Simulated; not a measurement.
# How long does r²SCAN take for LiMgAs?

The system is a crystal of composition LiMgAs. A relaxation of cell and atoms at the r²SCAN level (3 atoms, 8×8×8 k mesh) took 17 s, on 1 thread of an Intel Xeon Platinum 8488C (Sapphire Rapids). Every run below took under a minute.

Starting cell: 3 atoms, space group F-43m, edges of 4.353 Å, angles of 60°, 19.44 Å³ per atom. Relaxations of cell and atoms, computed with an electronic-structure code. Settings: an 8×8×8 k mesh; no spin polarisation.
- PBE (plane waves to 420 eV with PAW): 9.9 s on 1 thread of an Arm Neoverse V1; relaxed volume 19.93 Å³/atom, gap 1.38 eV
- r²SCAN (plane waves to 500 eV with PAW): 17 s on 1 thread of an Intel Xeon Platinum 8488C (Sapphire Rapids); relaxed volume 19.52 Å³/atom, gap 1.77 eV

No cost ratio is given, since the runs differ in hardware and settings.

The r²SCAN run was launched with `dft run input.yaml --threads 1 --pin off --max-ram 2560MiB --backend cpu --events-out ev --progress --plain --runs-dir out`.

Each time is the wall time of a single run on a host shared with other jobs, which makes it rough. The times of the program are those of a development build of December 2026. Gaps are read on the k mesh, which can miss the band edges. The results hold for the settings shown, and need not be converged.
